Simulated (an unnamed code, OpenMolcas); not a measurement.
# How long does B3LYP take for C6ClF5?

C6ClF5 (SMILES Fc1c(F)c(F)c(Cl)c(F)c1F) has 12 atoms, and is taken here as neutral and with spin multiplicity 3, which need not be its ground state. A run at the B3LYP-D4/def2-TZVP level (378 basis functions) finished in 21 min in the unnamed code, on 2 threads of an Intel Xeon at 2.5 GHz (Skylake/Cascade Lake).

Neighbour distances: C–Cl 1.72 Å, C–F 1.33 Å, C–C 1.39 Å. Single point with forces, run with the unnamed code. Settings: def2-TZVP (378 functions); unrestricted. B3LYP-D4 took 21 min on 2 threads of an Intel Xeon at 2.5 GHz (Skylake/Cascade Lake). Result: energy −1188.19779 hartree, dipole 0.68 D.

Another geometry was used too. Neighbour distances: C–Cl 1.71 Å, C–F 1.33 Å, C–C 1.39 Å. Single point with forces, run with OpenMolcas 26.06. Settings: ANO-RCC-VDZP (172 functions); unrestricted; DKH2; RICD fitting; HF. Result: energy −1185.90115 hartree, dipole 1.30 D.

⟨S²⟩ of the unrestricted determinant reaches 2.36, against 2.00 for a pure spin state.

The B3LYP-D4/def2-TZVP run was launched with `dft run input.yaml --threads 2 --pin off --max-ram 6144MiB --backend cpu --events-out ev --progress --plain --runs-dir out`.

Times are wall-clock times, each measured once on a shared host, where other jobs can slow it. The unnamed code was a development build of December 2026, and later builds may differ in speed. Unless noted, its times include a search for a lower state from other starts. Results belong to these settings; their convergence is not shown here.
